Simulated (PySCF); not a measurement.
# How long does r²SCAN take for CeNH3I3?

CeNH3I3 has 8 atoms, and is taken here with a charge of +1 and with spin multiplicity 1. A run at the r²SCAN level (137 basis functions) finished in 37 s in PySCF, on 4 threads of an Intel Xeon at 2.5 GHz (Skylake/Cascade Lake), building on an earlier run.

Neighbour distances: Ce–I 2.79 Å, Ce–N 2.49 Å, N–H 1.03 Å. Single points with forces, computed with PySCF 2.14.0. Settings: Ce lcecp-2-SVP with ECP46, I def2-SVP with ECP28, N def2-SVP, H def2-SVP (137 functions); density fitting; started from an earlier run. Hardware for each run: 4 threads of an Intel Xeon at 2.5 GHz (Skylake/Cascade Lake).
- BP86: 29 s; energy −988.65577 hartree, HOMO–LUMO gap 2.90 eV
- r²SCAN: 37 s; energy −988.51180 hartree, HOMO–LUMO gap 3.25 eV

No cost ratio is given, because of a start from an earlier run.

The r²SCAN run was launched with `OMP_NUM_THREADS=4 python run.py`.

Each time is the wall time of a single run on a shared host, where other jobs can slow it. The results hold for the settings shown, and need not be converged.
